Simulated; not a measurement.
NbH2O at 9 levels of theory: results, times and hardware

NbH2O has 4 atoms, and is taken here with a charge of +1 and with spin multiplicity 3, which need not be its ground state. A run at the CCSD(T)/def2-TZVPP level (115 basis functions) took 5.8 min, on one NVIDIA H100 GPU and 2 threads of an AMD EPYC 7R13 (Zen 3). Every run below took under ten minutes.

Neighbour distances: Nb–O 2.22 Å, O–H 0.97 Å. Single points, computed with an electronic-structure code. Settings: def2-TZVPP (115 functions); core potential.

Method    Energy (hartree)  Correlation energy (hartree)  Wall time  Hardware                                            Notes
PBE       −132.99819        –                             19 s       1 × NVIDIA H100 + 2 threads, AMD EPYC 7R13 (Zen 3)  unrestricted
r²SCAN    −133.06134        –                             33 s       1 × NVIDIA H100 + 2 threads, AMD EPYC 7R13 (Zen 3)  unrestricted
HF        −132.17787        –                             62 s       1 thread, AMD EPYC 7R13 (Zen 3)                     unrestricted
B3LYP     −133.09218        –                             22 s       1 × NVIDIA H100 + 2 threads, AMD EPYC 7R13 (Zen 3)  unrestricted
PBE0      −132.97900        –                             25 s       1 × NVIDIA H100 + 2 threads, AMD EPYC 7R13 (Zen 3)  unrestricted
ωB97M-V   −132.95530        –                             42 s       1 × NVIDIA H100 + 2 threads, AMD EPYC 7R13 (Zen 3)  unrestricted
PBE-QIDH  −132.81527        –                             64 s       1 × NVIDIA H100 + 2 threads, AMD EPYC 7R13 (Zen 3)  5 frozen orbitals; unrestricted
RPA@PBE   −132.69100        −0.54083                      19 s       1 × NVIDIA H100 + 2 threads, AMD EPYC 7R13 (Zen 3)  5 frozen orbitals; unrestricted
CCSD(T)   −132.49761        −0.35629                      5.8 min    1 × NVIDIA H100 + 2 threads, AMD EPYC 7R13 (Zen 3)  5 frozen orbitals; restricted open-shell

No ratio to PBE is drawn for the higher levels, because of different settings or searches for a lower state. ⟨S²⟩ of the unrestricted determinant reaches 3.00, against 2.00 for a pure spin state. The T1 diagnostic reaches 0.066, so coupled cluster is less dependable here than usual.

The CCSD(T) run was launched with:
    dft run in.yaml --threads 2 --pin off --events-out ev --progress --plain --max-ram 24576MiB --backend cuda --devices 0, --max-vram 18GiB

Each time is the wall time of a single run on a shared host, where other jobs can slow it. Other jobs may have used the GPU too. The times of the program are those of a development build of December 2026. Unless noted, its times include a search for a lower state from other starts. Results belong to these settings; their convergence is not shown here.
